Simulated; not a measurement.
What PBE and CCSD(T) cost for CH5FOSi

CH5FOSi has 9 atoms, and is taken here with a charge of −1 and with spin multiplicity 2. A run at the CCSD(T)/def2-SVP level (85 basis functions) needed 43 s, on 1 thread of an Arm Neoverse N1.

Neighbour distances include: Si–F 1.69 Å, Si–O 1.75 Å, C–O 1.38 Å, Si–H 1.59 to 1.62 Å. Single points, computed with an electronic-structure code. Settings: def2-SVP (85 functions); unrestricted. Each run used 1 thread of an Arm Neoverse N1.

Method   Energy (hartree)  Correlation energy (hartree)  Wall time  Notes
PBE      −505.05517        –                             5.7 s
r²SCAN   −505.31023        –                             12 s
HF       −503.75920        –                             2.0 s
B3LYP    −505.46355        –                             6.9 s
PBE0-D4  −505.09861        –                             6.9 s
ωB97M-V  −505.33355        –                             30 s
MP2      −504.37880        −0.61960                      2.2 s      8 frozen orbitals
CCSD(T)  −504.43177        −0.67257                      43 s       8 frozen orbitals

No ratio to PBE is drawn for the higher levels, because of different settings or searches for a lower state. MP2 gives 92 % of the correlation energy of CCSD(T).

The CCSD(T) run was launched with:
    dft run molecule.yaml --threads 1 --pin off --max-ram 3480MiB --events-out events.jsonl --progress --plain --runs-dir runs

Each time is the wall time of a single run on a host shared with other jobs, which makes it rough. The program was a development build of December 2026, and later builds may differ in speed. Unless noted, its times include a search for a lower state from other starts. The results hold for the settings shown, and need not be converged.
